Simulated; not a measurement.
# The cost of calculations on YTl

The system is a crystal of composition YTl. A run at the r²SCAN level (4 atoms, 10×10×8 k mesh) needed 37 s, on 1 thread of an Intel Xeon Platinum 8488C (Sapphire Rapids). Every run below took under five minutes.

Cell: 4 atoms, space group Cmcm, edges of 6.218, 6.218 and 4.366 Å, angles of 90°, 90° and 136.8°, 28.89 Å³ per atom. Single points with forces and stress, run with an electronic-structure code. Settings: a 10×10×8 k mesh; no spin polarisation. Each one ran with 1 thread of an Intel Xeon Platinum 8488C (Sapphire Rapids).
- PBE (plane waves to 420 eV with PAW; also bands on a path, DOS, Bader charges, populations and fields on a grid): 68 s; no gap, pressure 0.0 GPa, largest force 0.004 eV/Å
- r²SCAN (plane waves to 500 eV with PAW): 37 s; no gap, pressure −1.1 GPa, largest force 0.131 eV/Å

No ratio is drawn from the two times, since the runs differ in settings.

Starting cell: 4 atoms, space group Cmcm, edges of 6.134, 6.134 and 4.271 Å, angles of 90°, 90° and 136.4°, 27.71 Å³ per atom. Relaxation of cell and atoms, run with an electronic-structure code. Settings: plane waves to 500 eV with PAW; a 6×6×6 k mesh; no spin polarisation. r²SCAN took 1.7 min on 1 thread of an Arm Neoverse V2. Result: relaxed volume 28.39 Å³/atom, no gap.

The r²SCAN (single point) run was launched with `dft run input.yaml --threads 1 --pin off --max-ram 2560MiB --backend cpu --events-out ev --progress --plain --runs-dir out`.

Times are wall-clock times, each measured once on a host shared with other jobs, which makes it rough. The program was a development build of December 2026, and later builds may differ in speed. The results hold for the settings shown, and need not be converged.
